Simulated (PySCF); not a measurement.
# C4H4O2 at 2 levels of theory: results, times and hardware

C4H4O2 (SMILES O=C(O)C1C=C1) has 10 atoms, and is taken here as neutral and with spin multiplicity 1. A TDDFT calculation at the PBE0/def2-SVPD level (158 basis functions) finished in 12 s in PySCF, on 1 thread of an Arm Neoverse V2.

Neighbour distances: C–O 1.21 to 1.34 Å, C–C 1.29 to 1.51 Å, O–H 0.97 Å, C–H 1.06 to 1.08 Å. TDDFT calculations with polarisability, run with PySCF 2.14.0 (with in-house routines). Settings: density fitting. Each run used 1 thread of an Arm Neoverse V2.

| Method | Basis | Lowest singlet excitation (eV) | HOMO–LUMO gap (eV) | Wall time | Notes |
| --- | --- | --- | --- | --- | --- |
| BP86 | aug-cc-pVDZ (174 functions) | 5.08 | 4.93 | 9.2 s | 1 singlet and 5 triplets; continuum solvent, acetone |
| PBE0 | def2-SVPD (158 functions) | 5.62 | 7.28 | 12 s | 6 singlets and 2 triplets |

No ratio is drawn from the two times, since the runs differ in settings.

Times are wall-clock times, each measured once on a host shared with other jobs, which makes it rough. The results hold for the settings shown, and need not be converged.
